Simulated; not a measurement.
How long does HSE06 take for Ga31SiAs32H?

The system is a supercell of composition Ga31SiAs32H with a charge of +1 per cell. A run at the HSE06 level (65 atoms, 1×1×1 shifted k mesh) finished in 82 s, on one NVIDIA GB200 GPU and 8 threads of an Arm Neoverse V2.

Cell: 65 atoms, edges of 11.320 Å, angles of 90°, 22.32 Å³ per atom. Single point with forces, populations and analysis of states, run with an electronic-structure code. Settings: plane waves to 420 eV with PAW; a 1×1×1 shifted k mesh; spin-polarised; symmetry off. HSE06 took 82 s on one NVIDIA GB200 GPU and 8 threads of an Arm Neoverse V2. Result: largest force 0.120 eV/Å.

At one k point in this cell, the results of HSE06 may be off.

Starting cell: 65 atoms, edges of 11.320 Å, angles of 90°, 22.32 Å³ per atom. Its atoms' positions may differ from those above. Relaxation of the atoms, computed with an electronic-structure code. Further output: populations. Settings: plane waves to 420 eV with PAW; a 1×1×1 shifted k mesh; spin-polarised; symmetry off. PBEsol took 16 s on one NVIDIA GB200 GPU and 8 threads of an Arm Neoverse V2. Result: gap 0.31 eV, net moment 1.00 μB.

The HSE06 run was launched with:
    dft run in.yaml --threads 8 --pin off --max-ram 118750MiB --runs-dir r --events-out ev --progress --plain --backend cuda --devices 0, --max-vram 170GiB

Each time is the wall time of a single run on a host shared with other jobs, which makes it rough. Other jobs may have used the GPU too. The times of the program are those of a development build of December 2026. With spin, its times can include a search for a lower state. Gaps lie between the cell's highest filled and lowest empty level on the k mesh. The results hold for the settings shown, and need not be converged.
